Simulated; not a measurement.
# Timings for CH4GaNaSi: MP2 and CCSD(T)

CH4GaNaSi has 8 atoms, and is taken here as neutral and with spin multiplicity 1. A run at the CCSD(T)/def2-SVP level (99 basis functions) finished in 6.9 s, on 2 threads of an Arm Neoverse V2. Every run below took under ten seconds.

Neighbour distances include: Ga–Si 2.46 Å, Na–Si 2.93 Å, Si–C 1.82 Å, Na–C 2.36 Å. Single points, computed with an electronic-structure code. Each one ran with 2 threads of an Arm Neoverse V2.

| Method | Basis | Energy (hartree) | Correlation energy (hartree) | Wall time | Notes |
| --- | --- | --- | --- | --- | --- |
| MP2 | def2-TZVPP (209 functions) | −2414.88125 | −0.69464 | 4.2 s | 16 frozen orbitals |
| CCSD(T) | def2-SVP (99 functions) | −2414.23792 | −0.50575 | 6.9 s | 16 frozen orbitals |

No cost ratio is given, since the runs differ in settings.

The CCSD(T)/def2-SVP run was launched with `dft run input.yaml --threads 2 --pin off --max-ram 4350MiB --events-out events.jsonl --progress --plain --runs-dir runs`.

Times are wall-clock times, each measured once on a host shared with other jobs, which makes it rough. The times of the program are those of a development build of December 2026. Unless noted, its times include a search for a lower state from other starts. Results belong to these settings; their convergence is not shown here.
